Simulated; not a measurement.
# What HF and r²SCAN cost for CCl2SiSn

CCl2SiSn has 5 atoms, and is taken here with a charge of +1 and with spin multiplicity 2. A run at the r²SCAN-D4/def2-SVP level (94 basis functions) finished in 4.2 s, on 2 threads of an Intel Xeon Platinum 8375C (Ice Lake). Every run below took under ten seconds.

Neighbour distances: Sn–Cl 2.32 Å, Sn–C 2.65 Å, C–Cl 1.64 Å, Si–C 1.78 Å. Single points, run with an electronic-structure code. Settings: unrestricted. Hardware for each run: 2 threads of an Intel Xeon Platinum 8375C (Ice Lake).
- r²SCAN-D4 (def2-SVP, 94 functions; no search from other starts; core potential): 4.2 s; energy −1461.53491 hartree
- HF (STO-3G, 59 functions): 6.6 s; energy −7195.22506 hartree

No cost ratio is given, since the runs differ in settings. ⟨S²⟩ of the unrestricted determinant reaches 1.22, against 0.75 for a pure spin state.

The r²SCAN-D4/def2-SVP run was launched with `dft run input.yaml --threads 2 --pin off --max-ram 4350MiB --events-out events.jsonl --progress --plain --runs-dir runs`.

Each time is the wall time of a single run on a host shared with other jobs, which makes it rough. The program was a development build of December 2026, and later builds may differ in speed. Unless noted, its times include a search for a lower state from other starts. The results hold for the settings shown, and need not be converged.
